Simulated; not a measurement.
C3H6KNa at 3 levels of theory: results, times and hardware

C3H6KNa has 11 atoms, and is taken here as neutral and with spin multiplicity 1. A run at the CCSD(T)/def2-SVP level (111 basis functions) took 15 s, on 2 threads of an Arm Neoverse V1. Every run below took under a minute.

Neighbour distances: K–Na 3.60 Å, Na–C 3.01 Å, C–C 1.34 to 1.49 Å, C–H 1.09 to 1.11 Å. Single points, run with an electronic-structure code. Each run used 2 threads of an Arm Neoverse V1.

Method   Basis                       Energy (hartree)  Correlation energy (hartree)  HOMO–LUMO gap (eV)  Dipole (D)  Wall time  Notes
PBE0     def2-TZVPD (236 functions)  −879.73642        –                             1.95                0.78        11 s       also forces
MP2      def2-TZVPP (242 functions)  −878.97601        −0.85531                      –                   –           9.6 s      9 frozen orbitals
CCSD(T)  def2-SVP (111 functions)    −878.41337        −0.55577                      –                   –           15 s       9 frozen orbitals

No ratio to PBE0/def2-TZVPD is drawn for MP2/def2-TZVPP or CCSD(T)/def2-SVP, since the runs differ in settings.

The CCSD(T)/def2-SVP run was launched with:
    dft run input.yaml --threads 2 --pin off --max-ram 4350MiB --events-out events.jsonl --progress --plain --runs-dir runs

Each time is the wall time of a single run on a shared host, where other jobs can slow it. The times of the program are those of a development build of December 2026. Unless noted, its times include a search for a lower state from other starts. The results hold for the settings shown, and need not be converged.
